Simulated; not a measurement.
# The cost of calculations on Be4Te4

Be4Te4 has 8 atoms, and is taken here with a charge of +1 and with spin multiplicity 2. A run at the RPA@PBE/def2-TZVP level (276 basis functions) finished in 41 s, on 4 threads of an Arm Neoverse V2, building on an earlier run. Every run below took under a minute.

Neighbour distances: Be–Te 2.34 to 2.54 Å, Be–Be 2.36 Å. Single points, run with an electronic-structure code. Settings: def2-TZVP (276 functions); unrestricted; no search from other starts; core potential; started from an earlier run. Each run used 4 threads of an Arm Neoverse V2.

| Method | Energy (hartree) | Correlation energy (hartree) | Wall time | Notes |
| --- | --- | --- | --- | --- |
| BLYP-D4 | −1130.91743 | – | 14 s |  |
| revPBE-D4 | −1131.35192 | – | 13 s |  |
| r²SCAN-D4 | −1131.53250 | – | 30 s |  |
| BHLYP-D4 | −1130.90616 | – | 27 s |  |
| PBE0-D4 | −1131.11141 | – | 25 s |  |
| MP2 | −1128.72726 | −2.12869 | 29 s | 16 frozen orbitals |
| RPA@PBE | −1129.31818 | −2.79310 | 41 s | 16 frozen orbitals |

No ratio to BLYP-D4 is drawn for the higher levels, because of a start from an earlier run.

The RPA@PBE run was launched with `dft run in.yaml --threads 4 --pin off --events-out ev --progress --plain --max-ram 4787MiB`.

Each time is the wall time of a single run on a shared host, where other jobs can slow it. The times of the program are those of a development build of December 2026. The results hold for the settings shown, and need not be converged.
